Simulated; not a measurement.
# How long does r²SCAN take for C3H6BFO?

C3H6BFO (SMILES BC1OCC1F) has 12 atoms, and is taken here as neutral and with spin multiplicity 1. A run at the r²SCAN-D4/def2-SVP level (114 basis functions) took 1.5 s, on 2 threads of an Intel Xeon Platinum 8375C (Ice Lake).

Neighbour distances include: C–F 1.37 Å, C–O 1.42 to 1.45 Å, C–C 1.53 to 1.54 Å, B–C 1.57 Å. Single points, run with an electronic-structure code. Each one ran with 2 threads of an Intel Xeon Platinum 8375C (Ice Lake).
- r²SCAN-D4 (def2-SVP, 114 functions; no search from other starts): 1.5 s; energy −317.34980 hartree, HOMO–LUMO gap 3.62 eV
- HF (STO-3G, 36 functions): 0.20 s; energy −311.92377 hartree

No ratio is drawn from the two times, since the runs differ in settings.

The r²SCAN-D4/def2-SVP run was launched with `dft run input.yaml --threads 2 --pin off --max-ram 5220MiB --events-out events.jsonl --progress --plain --runs-dir runs`.

Times are wall-clock times, each measured once on a shared host, where other jobs can slow it. The program was a development build of December 2026, and later builds may differ in speed. Unless noted, its times include a search for a lower state from other starts. Results belong to these settings; their convergence is not shown here.
